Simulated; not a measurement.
# How long does CCSD(T) take for CuF3?

CuF3 has 4 atoms, and is taken here as neutral and with spin multiplicity 3, which need not be its ground state. A run at the CCSD(T)/def2-SVP level (73 basis functions) needed 2.0 min, on 1 thread of an AMD EPYC 7R13 (Zen 3). Every run below took under five minutes.

Neighbour distances: Cu–F 1.70 Å. Single points, computed with an electronic-structure code. Settings: def2-SVP (73 functions). Hardware for each run: 1 thread of an AMD EPYC 7R13 (Zen 3).

| Method | Energy (hartree) | Correlation energy (hartree) | Wall time | Notes |
| --- | --- | --- | --- | --- |
| PBE | −1938.96970 | – | 29 s | unrestricted |
| r²SCAN | −1939.36465 | – | 61 s | unrestricted |
| HF | −1936.70775 | – | 11 s | unrestricted |
| B3LYP | −1939.51503 | – | 11 s | unrestricted |
| PBE0 | −1938.93732 | – | 12 s | unrestricted |
| ωB97M-V | −1939.28593 | – | 2.6 min | unrestricted |
| B2PLYP | −1938.87494 | – | 44 s | 12 frozen orbitals; unrestricted |
| RPA@PBE | −1937.82130 | −1.30854 | 33 s | 12 frozen orbitals; unrestricted |
| CCSD(T) | −1937.49693 | −0.79686 | 2.0 min | 12 frozen orbitals; restricted open-shell |

No ratio to PBE is drawn for the higher levels, because of different settings or searches for a lower state. The T1 diagnostic reaches 0.058, so coupled cluster is less dependable here than usual.

The CCSD(T) run was launched with `dft run in.yaml --threads 1 --pin off --events-out ev --progress --plain --max-ram 4096MiB --backend cpu`.

Times are wall-clock times, each measured once on a shared host, where other jobs can slow it. The times of the program are those of a development build of December 2026. Unless noted, its times include a search for a lower state from other starts. The results hold for the settings shown, and need not be converged.
